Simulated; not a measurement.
# What PBEsol and HSE06 cost for Si47C48Se

The system is a supercell of composition Si47C48Se with a charge of −1 per cell. A run at the HSE06 level (96 atoms, 1×1×1 shifted k mesh) took 31 s, on one NVIDIA GB200 GPU and 8 threads of an Arm Neoverse V2.

Cell: 96 atoms, edges of 9.234, 10.663 and 10.076 Å, angles of 90°, 10.33 Å³ per atom. Single point with forces, populations and analysis of states, computed with an electronic-structure code. Settings: plane waves to 420 eV with PAW; a 1×1×1 shifted k mesh; spin-polarised; symmetry off. HSE06 took 31 s on one NVIDIA GB200 GPU and 8 threads of an Arm Neoverse V2. Result: largest force 0.612 eV/Å.

At one k point in this cell, the results of HSE06 may be off. The forces show that the atoms are well away from equilibrium.

Starting cell: 96 atoms, edges of 9.234, 10.663 and 10.076 Å, angles of 90°, 10.33 Å³ per atom. Its atoms' positions may differ from those above. Relaxation of the atoms, run with an electronic-structure code. Further output: populations. Settings: plane waves to 420 eV with PAW; a 1×1×1 shifted k mesh; spin-polarised; symmetry off. PBEsol took 10 s on one NVIDIA GB200 GPU and 8 threads of an Arm Neoverse V2. Result: gap 0.38 eV, net moment 1.00 μB.

The HSE06 run was launched with `dft run in.yaml --threads 8 --pin off --max-ram 118750MiB --runs-dir r --events-out ev --progress --plain --backend cuda --devices 0, --max-vram 170GiB`.

Times are wall-clock times, each measured once on a shared host, where other jobs can slow it. Other jobs may have used the GPU too. The times of the program are those of a development build of December 2026. With spin, its times can include a search for a lower state. Gaps lie between the cell's highest filled and lowest empty level on the k mesh. Results belong to these settings; their convergence is not shown here.
